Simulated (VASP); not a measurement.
# What PBE and r²SCAN cost for Li9Mg3

The system is a slab of composition Li9Mg3. A run at the r²SCAN level (12 atoms, 4×4×1 k mesh) finished in 39 min in VASP, with 1 MPI rank on an Intel Xeon Platinum 8375C (Ice Lake).

Cell: 12 atoms, edges of 4.303, 4.303 and 27.759 Å, angles of 90°. Single point with forces and stress, run with VASP 6.6.1. Settings: plane waves to 650 eV with PAW (Li_sv, Mg); a 17×17×1 k mesh; no spin polarisation. PBE took 30 min with 1 MPI rank on an Intel Xeon. Result: no gap, largest force 0.066 eV/Å.

Another structure of this composition: 12 atoms, edges of 4.849, 4.849 and 24.888 Å, angles of 90°, 90° and 60°. Single point with forces, stress and fields on a grid, run with VASP 6.6.1. Settings: plane waves to 720 eV with PAW (Li_sv, Mg); a 4×4×1 k mesh; no spin polarisation. r²SCAN took 39 min with 1 MPI rank on an Intel Xeon Platinum 8375C (Ice Lake). Result: no gap, largest force 0.347 eV/Å.

The time of r²SCAN includes a first step with PBE, which took 6.8 min.

Each step of the r²SCAN run was launched with `mpirun -np 1 vasp_std > vasp.out`.

Each time is the wall time of a single run on a host shared with other jobs, which makes it rough. Results belong to these settings; their convergence is not shown here.
